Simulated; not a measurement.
# Timings for NaTaO3: PBE and r²SCAN

The system is a crystal of composition NaTaO3. A run at the r²SCAN level (20 atoms, 4×4×3 k mesh) took 71 s, on 1 thread of an Arm Neoverse V1. Every run below took under five minutes.

Cell: 20 atoms, space group Cmcm, edges of 5.492, 5.492 and 7.820 Å, angles of 90°, 90° and 90.6°, 11.79 Å³ per atom. Single points with forces, stress, populations and field gradients, run with an electronic-structure code. Settings: a 4×4×3 k mesh; no spin polarisation. Hardware for each run: 1 thread of an Arm Neoverse V1.

| Method | Basis | Gap (eV) | Pressure (GPa) | Largest force (eV/Å) | Wall time |
| --- | --- | --- | --- | --- | --- |
| PBE | PAW, 420 eV | 2.53 | 4.8 | 0.060 | 32 s |
| r²SCAN | PAW, 500 eV | 2.95 | −0.6 | 0.036 | 71 s |

No ratio is drawn from the two times, since the runs differ in settings.

The r²SCAN run was launched with `dft run input.yaml --threads 1 --pin off --max-ram 3072MiB --backend cpu --events-out ev --progress --plain --runs-dir out`.

Times are wall-clock times, each measured once on a host shared with other jobs, which makes it rough. The program was a development build of December 2026, and later builds may differ in speed. Gaps are read on the k mesh, which can miss the band edges. Results belong to these settings; their convergence is not shown here.
